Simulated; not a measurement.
# The cost of calculations on C3H10Si2

C3H10Si2 has 15 atoms, and is taken here with a charge of +1 and with spin multiplicity 2. A run at the PBE0-DH/def2-TZVPD level (287 basis functions) took 42 s, on 4 threads of an Arm Neoverse V2.

Neighbour distances: Si–C 1.86 to 1.87 Å, C–C 1.34 Å, Si–H 1.49 Å, C–H 1.09 Å. Single points, run with an electronic-structure code. Settings: unrestricted. Each run used 4 threads of an Arm Neoverse V2.

| Method | Basis | Energy (hartree) | Wall time | Notes |
| --- | --- | --- | --- | --- |
| ωB97M-V | 6-31G* (98 functions) | −698.77445 | 20 s | density fitting; also forces |
| PBE0-DH | def2-TZVPD (287 functions) | −698.56405 | 42 s | 13 frozen orbitals |

No cost ratio is given, since the runs differ in settings.

The PBE0-DH/def2-TZVPD run was launched with `dft run in.yaml --threads 4 --pin off --events-out ev --progress --plain --max-ram 10444MiB`.

Each time is the wall time of a single run on a shared host, where other jobs can slow it. The times of the program are those of a development build of December 2026. Unless noted, its times include a search for a lower state from other starts. Results belong to these settings; their convergence is not shown here.
